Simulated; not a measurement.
Timings for CH4AlNSi: PBE, CCSD(T) and more

CH4AlNSi has 8 atoms, and is taken here as neutral and with spin multiplicity 1. A run at the CCSD(T)/def2-TZVPP level (202 basis functions) took 39 s, on 2 threads of an Arm Neoverse V2. Every run below took under a minute.

Neighbour distances include: Al–Si 2.30 Å, Al–N 1.95 Å, Al–C 1.96 Å, C–N 1.29 Å. Single points, run with an electronic-structure code. Settings: def2-TZVPP (202 functions). Each one ran with 2 threads of an Arm Neoverse V2.

Method     Energy (hartree)  Correlation energy (hartree)  HOMO–LUMO gap (eV)  Wall time  Notes
PBE-D4     −626.76795        –                             –                   1.9 s
r²SCAN-D4  −627.05249        –                             –                   4.1 s
B3LYP-D4   −627.21432        –                             –                   2.5 s
PBE0-D4    −626.81706        –                             4.33                2.7 s
ωB97M-V    −627.08481        –                             –                   9.5 s
CCSD(T)    −626.08027        −0.62176                      –                   39 s       12 frozen orbitals

With matching settings and hardware, r²SCAN-D4 took about 2.1 times as long as PBE-D4, ωB97M-V about 4.9 times and CCSD(T) about 20 times.

The CCSD(T) run was launched with:
    dft run in.yaml --threads 2 --pin off --events-out ev --progress --plain --max-ram 4352MiB

Times are wall-clock times, each measured once on a host shared with other jobs, which makes it rough. The program was a development build of December 2026, and later builds may differ in speed. Unless noted, its times include a search for a lower state from other starts. The results hold for the settings shown, and need not be converged.
